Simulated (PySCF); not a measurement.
# LaB3H14O at 2 levels of theory: results, times and hardware

LaB3H14O has 19 atoms, and is taken here with a charge of −1 and with spin multiplicity 1. A run at the M06-L level (157 basis functions) needed 17 s in PySCF, on 4 threads of an Arm Neoverse V1, building on an earlier run. Every run below took under a minute.

Neighbour distances include: La–O 2.75 Å, La–B 2.83 to 2.88 Å, La–H 2.64 to 2.91 Å, O–H 0.97 Å. Single points with forces, computed with PySCF 2.14.0. Settings: La lcecp-0-SVP with ECP47, B def2-SVP, H def2-SVP, O def2-SVP (157 functions); density fitting; one f electron in the core, outside the multiplicity; started from an earlier run. Each run used 4 threads of an Arm Neoverse V1.
- M06-L: 17 s; energy −184.30134 hartree, HOMO–LUMO gap 6.06 eV
- HF: 4.4 s; energy −182.75230 hartree, HOMO–LUMO gap 12.05 eV

No cost ratio is given, because of a start from an earlier run.

The M06-L run was launched with `OMP_NUM_THREADS=4 python run.py`.

Times are wall-clock times, each measured once on a shared host, where other jobs can slow it. Results belong to these settings; their convergence is not shown here.
